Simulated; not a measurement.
# The cost of calculations on C2H4LiSi

C2H4LiSi (SMILES [Li][Si]1CC1) has 8 atoms, and is taken here as neutral and with spin multiplicity 2. A run at the CCSD(T)/def2-SVP level (75 basis functions) needed 10 s, on 1 thread of an Arm Neoverse V1.

Neighbour distances: Si–C 1.92 Å, Li–Si 2.39 Å, C–C 1.51 Å, C–H 1.10 Å. Single points, computed with an electronic-structure code. Settings: unrestricted. Each run used 1 thread of an Arm Neoverse V1.

| Method | Basis | Energy (hartree) | Correlation energy (hartree) | Wall time | Notes |
| --- | --- | --- | --- | --- | --- |
| MP2 | def2-TZVPP (179 functions) | −374.88976 | −0.48460 | 10 s | 7 frozen orbitals |
| CCSD(T) | def2-SVP (75 functions) | −374.63275 | −0.42088 | 10 s | 7 frozen orbitals |

No ratio is drawn from the two times, since the runs differ in settings.

Another geometry was used too. Neighbour distances: Si–C 1.92 Å, Li–Si 2.40 Å, C–C 1.51 Å, C–H 1.08 to 1.09 Å. Single point, computed with an electronic-structure code. Settings: def2-SVP (75 functions); unrestricted; no search from other starts. r²SCAN-D4 took 4.8 s on 1 thread of an Arm Neoverse V1. Result: energy −375.31115 hartree.

The CCSD(T)/def2-SVP run was launched with `dft run input.yaml --threads 1 --pin off --max-ram 2610MiB --events-out events.jsonl --progress --plain --runs-dir runs`.

Each time is the wall time of a single run on a shared host, where other jobs can slow it. The program was a development build of December 2026, and later builds may differ in speed. Unless noted, its times include a search for a lower state from other starts. Results belong to these settings; their convergence is not shown here.
